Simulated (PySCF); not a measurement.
# Timings for C3H5O: PBE, MP2 and more

C3H5O (SMILES [CH2]OC=C) has 9 atoms, and is taken here as neutral and with spin multiplicity 2. A run at the MP2/def2-SVPD level (123 basis functions) took 61 s in PySCF, on 1 thread of an Arm Neoverse N1. Every run below took under five minutes.

Neighbour distances: C–O 1.35 Å, C–C 1.32 Å, C–H 1.08 to 1.09 Å. Single points, run with PySCF 2.14.0. Settings: unrestricted.
- PBE (6-31G*, 66 functions): 49 s on 1 thread of an Arm Neoverse V2; energy −192.19876 hartree, dipole 0.98 D
- HF (def2-SVP, 81 functions; also forces): 7.2 s on 1 thread of an Arm Neoverse N1; energy −191.14437 hartree, dipole 1.47 D
- B3LYP (6-31G*, 70 functions; Cartesian functions; also forces): 57 s on 1 thread of an Arm Neoverse N1; energy −192.44648 hartree, dipole 1.08 D
- CAM-B3LYP (def2-SVP, 81 functions; also forces): 87 s on 1 thread of an Arm Neoverse N1; energy −192.20973 hartree, dipole 1.13 D
- PBE0 (def2-SVP, 81 functions; also forces): 67 s on 1 thread of an Arm Neoverse N1; energy −192.08092 hartree, dipole 1.13 D
- MP2 (def2-SVPD, 123 functions; 4 frozen orbitals; also forces): 61 s on 1 thread of an Arm Neoverse N1; energy −191.74257 hartree, correlation energy −0.58807 hartree

On like hardware and at like settings, PBE0/def2-SVP took about 9.3 times as long as HF/def2-SVP. No ratio to HF/def2-SVP is drawn for B3LYP/6-31G* or MP2/def2-SVPD, since the runs differ in settings.

The MP2/def2-SVPD run was launched with `OMP_NUM_THREADS=1 python run.py`.

Times are wall-clock times, each measured once on a shared host, where other jobs can slow it. The results hold for the settings shown, and need not be converged.
